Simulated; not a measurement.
# C4H7FSi2 at 2 levels of theory: results, times and hardware

C4H7FSi2 (SMILES FC1=C[SiH2]C([SiH3])=C1) has 14 atoms, and is taken here as neutral and with spin multiplicity 1. A run at the r²SCAN-D4/def2-SVP level (141 basis functions) needed 3.9 s, on 2 threads of an Arm Neoverse V2. Every run below took under ten seconds.

Neighbour distances include: Si–C 1.88 to 1.90 Å, C–F 1.35 Å, C–C 1.34 to 1.45 Å, Si–H 1.46 to 1.47 Å. Single points, computed with an electronic-structure code. Each one ran with 2 threads of an Arm Neoverse V2.
- r²SCAN-D4 (def2-SVP, 141 functions; no search from other starts): 3.9 s; energy −834.85950 hartree, HOMO–LUMO gap 3.47 eV
- HF (STO-3G, 50 functions): 0.30 s; energy −822.90904 hartree

No cost ratio is given, since the runs differ in settings.

The r²SCAN-D4/def2-SVP run was launched with `dft run input.yaml --threads 2 --pin off --max-ram 5220MiB --events-out events.jsonl --progress --plain --runs-dir runs`.

Times are wall-clock times, each measured once on a shared host, where other jobs can slow it. The program was a development build of December 2026, and later builds may differ in speed. Unless noted, its times include a search for a lower state from other starts. The results hold for the settings shown, and need not be converged.
